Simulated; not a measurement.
# How long does CCSD(T) take for C2H4Si?

C2H4Si has 7 atoms, and is taken here as neutral and with spin multiplicity 1. A run at the CCSD(T)/def2-TZVPP level (160 basis functions) took 6.5 s, on 2 threads of an Intel Xeon 6975P-C (Granite Rapids).

Neighbour distances: Si–C 1.87 Å, C–C 1.34 Å, Si–H 1.53 Å, C–H 1.09 Å. Single points, run with an electronic-structure code. Settings: def2-TZVPP (160 functions). Each run used 2 threads of an Intel Xeon 6975P-C (Granite Rapids).
- PBE-D4: 0.75 s; energy −367.79906 hartree
- r²SCAN-D4: 1.2 s; energy −367.97250 hartree
- B3LYP-D4: 0.90 s; energy −368.09109 hartree
- PBE0-D4: 0.95 s; energy −367.83419 hartree, HOMO–LUMO gap 3.63 eV
- ωB97M-V: 2.2 s; energy −367.99452 hartree
- CCSD(T) (7 frozen orbitals): 6.5 s; energy −367.43284 hartree, correlation energy −0.48293 hartree

With matching settings and hardware, ωB97M-V took about 1.8 times as long as r²SCAN-D4, and CCSD(T) about 5.4 times. No ratio to r²SCAN-D4 is drawn for B3LYP-D4 or PBE0-D4, because of a very short run.

The CCSD(T) run was launched with `dft run in.yaml --threads 2 --pin off --events-out ev --progress --plain --max-ram 4352MiB`.

Times are wall-clock times, each measured once on a shared host, where other jobs can slow it. The program was a development build of December 2026, and later builds may differ in speed. Unless noted, its times include a search for a lower state from other starts. Results belong to these settings; their convergence is not shown here.
